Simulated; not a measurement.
What r²SCAN and CCSD(T) cost for CHFLiSi

CHFLiSi (SMILES [Li][C]=[SiH]F) has 5 atoms, and is taken here as neutral and with spin multiplicity 2. A run at the CCSD(T)/def2-TZVP level (119 basis functions) needed 59 s, on 1 thread of an Arm Neoverse V1.

Neighbour distances: Si–F 1.62 Å, Si–C 1.71 Å, Li–C 1.89 Å, Si–H 1.49 Å. Single points, run with an electronic-structure code. Settings: unrestricted. Each one ran with 1 thread of an Arm Neoverse V1.

Method   Basis                       Energy (hartree)  Correlation energy (hartree)  Dipole (D)  Wall time  Notes
PBE0     def2-TZVPD (146 functions)  −435.27594        –                             6.61        11 s       also forces
CCSD(T)  def2-TZVP (119 functions)   −434.85862        −0.57316                      –           59 s       7 frozen orbitals

No ratio is drawn from the two times, since the runs differ in settings. ⟨S²⟩ of the unrestricted determinant reaches 1.01, against 0.75 for a pure spin state.

Another geometry was used too. Neighbour distances: Si–F 1.64 Å, Si–C 1.73 Å, Li–C 1.85 Å, Si–H 1.45 Å. Single point, computed with an electronic-structure code. Settings: def2-SVP (60 functions); unrestricted; no search from other starts. r²SCAN-D4 took 3.6 s on 1 thread of an Arm Neoverse V1. Result: energy −435.18191 hartree.

The CCSD(T)/def2-TZVP run was launched with:
    dft run input.yaml --threads 1 --pin off --max-ram 2610MiB --events-out events.jsonl --progress --plain --runs-dir runs

Each time is the wall time of a single run on a host shared with other jobs, which makes it rough. The program was a development build of December 2026, and later builds may differ in speed. Unless noted, its times include a search for a lower state from other starts. Results belong to these settings; their convergence is not shown here.
